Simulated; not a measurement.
# The cost of calculations on CH10ClInOSi3

CH10ClInOSi3 has 17 atoms, and is taken here as neutral and with spin multiplicity 1. A run at the CCSD(T)/def2-TZVPP level (420 basis functions) needed 31 s, on one NVIDIA H100 GPU and 2 threads of an AMD EPYC 7R13 (Zen 3).

Neighbour distances include: In–Si 2.59 Å, In–O 2.49 Å, Si–Si 2.34 Å, C–Cl 1.79 Å. Single points, run with an electronic-structure code. Settings: core potential. Each run used one NVIDIA H100 GPU and 2 threads of an AMD EPYC 7R13 (Zen 3).

| Method | Basis | Energy (hartree) | Correlation energy (hartree) | HOMO–LUMO gap (eV) | Dipole (D) | Wall time | Notes |
| --- | --- | --- | --- | --- | --- | --- | --- |
| BLYP-D4 | def2-TZVPP (420 functions) | −1638.16300 | – | 3.77 | – | 7.0 s |  |
| revPBE-D4 | def2-TZVPP (420 functions) | −1638.03046 | – | 3.87 | – | 4.1 s |  |
| B97M-V | def2-TZVPP (420 functions) | −1637.88149 | – | 4.12 | – | 4.6 s |  |
| r²SCAN-D4 | def2-TZVPP (420 functions) | −1638.14076 | – | 4.26 | 0.89 | 4.4 s | also forces |
| HSE06-D4 | def2-TZVPP (420 functions) | −1637.56834 | – | 4.75 | – | 5.0 s |  |
| PBE0-D4 | def2-TZVPP (420 functions) | −1637.60477 | – | 5.49 | – | 4.6 s |  |
| ωB97X-V | def2-TZVPP (420 functions) | −1637.97761 | – | 9.37 | – | 8.5 s |  |
| B2PLYP | def2-TZVPP (420 functions) | −1637.42714 | – | – | – | 6.5 s | 26 frozen orbitals |
| MP2 | def2-QZVPP (776 functions) | −1635.71481 | −1.54313 | – | – | 13 s | 26 frozen orbitals |
| RPA@PBE | def2-TZVPP (420 functions) | −1636.15704 | −2.14373 | – | – | 8.5 s | 26 frozen orbitals |
| CCSD(T) | def2-TZVPP (420 functions) | −1635.53897 | −1.41276 | – | – | 31 s | 26 frozen orbitals |

No ratio to BLYP-D4/def2-TZVPP is drawn for the higher levels, because of different settings or a GPU on a shared host.

The CCSD(T)/def2-TZVPP run was launched with `dft run in.yaml --threads 2 --pin off --events-out ev --progress --plain --max-ram 32768MiB --backend cuda --devices 0, --max-vram 18GiB`.

Each time is the wall time of a single run on a shared host, where other jobs can slow it. Other jobs may have used the GPU too. The program was a development build of December 2026, and later builds may differ in speed. Unless noted, its times include a search for a lower state from other starts. The results hold for the settings shown, and need not be converged.
